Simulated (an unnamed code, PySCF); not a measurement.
# How long does CCSD(T) take for C4H4BFO?

C4H4BFO (SMILES FBc1ccoc1) has 11 atoms, and is taken here as neutral and with spin multiplicity 1. A run at the CCSD(T)/def2-SVP level (118 basis functions) took 31 s in the unnamed code, on 2 threads of an Intel Xeon at 2.7 GHz.

Neighbour distances include: B–F 1.33 Å, C–O 1.33 to 1.36 Å, C–C 1.36 to 1.44 Å, B–C 1.53 Å. NMR calculations, run with PySCF 2.14.0 (with in-house routines). Settings: pcSseg-1 (139 functions); density fitting. Each run used 1 thread of an Arm Neoverse V1.

| Method | Mean C shielding (ppm) | Mean H shielding (ppm) | HOMO–LUMO gap (eV) |
| --- | --- | --- | --- |
| B97-D | 47.4 | 24.55 | 3.98 |
| KT2 | 55.1 | 24.27 | 3.92 |
| B3LYP | 40.4 | 24.46 | 5.45 |
| mPW1PW91 | 45.4 | 24.33 | 5.88 |
| ωB97X-D | 45.6 | 24.40 | 9.52 |

Another geometry was used too. Neighbour distances include: C–O 1.34 to 1.37 Å, B–F 1.33 Å, C–C 1.36 to 1.45 Å, B–C 1.53 Å. Single points, run with the unnamed code. Each run used 2 threads of an Intel Xeon at 2.7 GHz.

| Method | Basis | Energy (hartree) | Correlation energy (hartree) | Wall time | Notes |
| --- | --- | --- | --- | --- | --- |
| MP2 | def2-TZVPP (273 functions) | −354.16206 | −1.19924 | 20 s | 7 frozen orbitals |
| CCSD(T) | def2-SVP (118 functions) | −353.58069 | −1.03055 | 31 s | 7 frozen orbitals |

No cost ratio is given, since the runs differ in settings.

Another geometry was used too. Neighbour distances include: C–O 1.33 to 1.35 Å, B–F 1.32 Å, C–C 1.36 to 1.43 Å, B–C 1.54 Å. Single point, computed with the unnamed code. Settings: def2-SVP (118 functions); no search from other starts. r²SCAN-D4 took 3.0 s on 2 threads of an Intel Xeon at 2.7 GHz. Result: energy −354.32927 hartree.

The CCSD(T)/def2-SVP run was launched with `dft run input.yaml --threads 2 --pin off --max-ram 4350MiB --events-out events.jsonl --progress --plain --runs-dir runs`.

Each time is the wall time of a single run on a host shared with other jobs, which makes it rough. The unnamed code was a development build of December 2026, and later builds may differ in speed. Unless noted, its times include a search for a lower state from other starts. The results hold for the settings shown, and need not be converged.
